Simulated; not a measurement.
# C3H6BrF: results and run times by method

C3H6BrF (SMILES CCC(F)Br) has 11 atoms, and is taken here as neutral and with spin multiplicity 1. A run at the CCSD(T)/def2-SVP level (118 basis functions) took 30 s, on 2 threads of an Arm Neoverse V1.

Neighbour distances: C–Br 1.99 Å, C–F 1.36 Å, C–C 1.51 to 1.53 Å, C–H 1.10 to 1.11 Å. Single points, computed with an electronic-structure code. Each run used 2 threads of an Arm Neoverse V1.

| Method | Basis | Energy (hartree) | Correlation energy (hartree) | Wall time | Notes |
| --- | --- | --- | --- | --- | --- |
| MP2 | def2-TZVPP (256 functions) | −2790.08670 | −1.04834 | 10 s | 13 frozen orbitals |
| CCSD(T) | def2-SVP (118 functions) | −2789.37558 | −0.90855 | 30 s | 13 frozen orbitals |

No ratio is drawn from the two times, since the runs differ in settings.

Another geometry was used too. Neighbour distances: C–Br 1.97 Å, C–F 1.35 Å, C–C 1.52 to 1.53 Å, C–H 1.09 to 1.10 Å. Single point, computed with an electronic-structure code. Settings: def2-SVP (118 functions); no search from other starts. r²SCAN-D4 took 3.0 s on 2 threads of an Arm Neoverse V1. Result: energy −2791.32988 hartree, HOMO–LUMO gap 6.19 eV.

The CCSD(T)/def2-SVP run was launched with `dft run input.yaml --threads 2 --pin off --max-ram 5220MiB --events-out events.jsonl --progress --plain --runs-dir runs`.

Each time is the wall time of a single run on a host shared with other jobs, which makes it rough. The times of the program are those of a development build of December 2026. Unless noted, its times include a search for a lower state from other starts. Results belong to these settings; their convergence is not shown here.
